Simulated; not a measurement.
# Zn6O6 at 3 levels of theory: results, times and hardware

Zn6O6 has 12 atoms, and is taken here with a charge of −1 and with spin multiplicity 2. A run at the PBE0-D4/def2-TZVP level (474 basis functions) needed 4.6 s, on one NVIDIA H100 GPU and 2 threads of an AMD EPYC 7R13 (Zen 3). Every run below took under ten seconds.

Neighbour distances: Zn–Zn 2.63 to 2.99 Å, Zn–O 1.91 to 2.09 Å. Single points, run with an electronic-structure code. Settings: def2-TZVP (474 functions); unrestricted; no search from other starts; density fitting. Each run used one NVIDIA H100 GPU and 2 threads of an AMD EPYC 7R13 (Zen 3).

| Method | Energy (hartree) | Wall time | Notes |
| --- | --- | --- | --- |
| PBE-D4 | −11126.19649 | 3.3 s | started from an earlier run |
| PBE0-D4 | −11126.25005 | 4.6 s |  |
| ωB97X-V | −11127.02688 | 8.5 s | started from an earlier run |

No ratio to PBE-D4 is drawn for PBE0-D4 or ωB97X-V, because of different settings or a start from an earlier run.

The PBE0-D4 run was launched with `dft run in.yaml --threads 2 --pin off --events-out ev --progress --plain --max-ram 22528MiB --backend cuda --devices 0, --max-vram 18GiB`.

Each time is the wall time of a single run on a shared host, where other jobs can slow it. Other jobs may have used the GPU too. The program was a development build of December 2026, and later builds may differ in speed. The results hold for the settings shown, and need not be converged.
